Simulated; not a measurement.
# What PBEsol and r²SCAN cost for Ge26Si

The system is a periodic cell of composition Ge26Si. A run at the r²SCAN level (54 atoms, 2×2×2 k mesh) took 52 s, on 12 threads of an Intel Xeon 6975P-C (Granite Rapids). Every run below took under a minute.

Cell: 54 atoms, space group I-4m2, edges of 12.002 Å, angles of 60°, 22.64 Å³ per atom. Single point with analysis of states, run with an electronic-structure code. Settings: plane waves to 500 eV with PAW; a 2×2×2 k mesh; no spin polarisation. r²SCAN took 52 s on 12 threads of an Intel Xeon 6975P-C (Granite Rapids). Result: gap 0.50 eV.

Starting cell: 54 atoms, space group I-4m2, edges of 12.002 Å, angles of 60°, 22.64 Å³ per atom. Relaxation of the atoms, run with an electronic-structure code. Settings: plane waves to 420 eV with PAW; a 2×2×2 k mesh; no spin polarisation. PBEsol took 25 s on 12 threads of an Intel Xeon 6975P-C (Granite Rapids). Result: gap 0.05 eV.

The r²SCAN run was launched with `dft run input.yaml --threads 12 --pin off --max-ram 24576MiB --backend cpu --events-out ev --progress --plain --runs-dir out`.

Each time is the wall time of a single run on a host shared with other jobs, which makes it rough. The program was a development build of December 2026, and later builds may differ in speed. Gaps are read on the k mesh, which can miss the band edges. Results belong to these settings; their convergence is not shown here.
